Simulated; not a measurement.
# AlPNH at 10 levels of theory: results, times and hardware

AlPNH has 4 atoms, and is taken here as neutral and with spin multiplicity 1. A run at the CCSDT(Q)/cc-pVTZ level (112 basis functions) needed 15 s, on one NVIDIA H100 GPU and 2 threads of an AMD EPYC 7R13 (Zen 3). Every run below took under a minute.

Neighbour distances: P–N 1.69 Å, Al–N 1.84 Å, N–H 1.02 Å. Single points, computed with an electronic-structure code. Settings: cc-pVTZ (112 functions).

| Method | Energy (hartree) | Correlation energy (hartree) | Dipole (D) | Wall time | Hardware | Notes |
| --- | --- | --- | --- | --- | --- | --- |
| PBE | −638.78215 | – | – | 15 s | 1 thread, AMD EPYC 7R13 (Zen 3) | unrestricted |
| r²SCAN | −639.05216 | – | 1.88 | 44 s | 1 thread, AMD EPYC 7R13 (Zen 3) | unrestricted; also forces |
| HF | −637.71918 | – | – | 12 s | 1 thread, AMD EPYC 7R13 (Zen 3) | unrestricted |
| B3LYP | −639.18087 | – | – | 12 s | 1 thread, AMD EPYC 7R13 (Zen 3) | unrestricted |
| ωB97M-V | −639.09114 | – | 1.98 | 40 s | 1 thread, AMD EPYC 7R13 (Zen 3) | unrestricted; also forces |
| ωB97X-V | −639.01825 | – | – | 35 s | 1 thread, AMD EPYC 7R13 (Zen 3) | unrestricted |
| B2PLYP | −638.86138 | – | – | 16 s | 1 thread, AMD EPYC 7R13 (Zen 3) | 11 frozen orbitals; unrestricted |
| RPA@PBE | −638.33509 | −0.65555 | – | 19 s | 1 thread, AMD EPYC 7R13 (Zen 3) | 11 frozen orbitals; unrestricted |
| CCSD(T) | −638.13711 | −0.44211 | – | 23 s | 1 thread, AMD EPYC 7R13 (Zen 3) | 11 frozen orbitals; also forces |
| CCSDT(Q) | −638.13999 | −0.44498 | – | 15 s | 1 × NVIDIA H100 + 2 threads, AMD EPYC 7R13 (Zen 3) | 11 frozen orbitals |

No ratio to PBE is drawn for the higher levels, because of different hardware or settings or searches for a lower state. ⟨S²⟩ of the unrestricted determinant reaches 0.95, against 0.00 for a pure spin state. CCSDT(Q) lies 2.88 millihartree below CCSD(T).

The CCSDT(Q) run was launched with `dft run in.yaml --threads 2 --pin off --events-out ev --progress --plain --max-ram 24576MiB --backend cuda --devices 0, --max-vram 18GiB`.

Times are wall-clock times, each measured once on a host shared with other jobs, which makes it rough. Other jobs may have used the GPU too. The times of the program are those of a development build of December 2026. Unless noted, its times include a search for a lower state from other starts. Results belong to these settings; their convergence is not shown here.
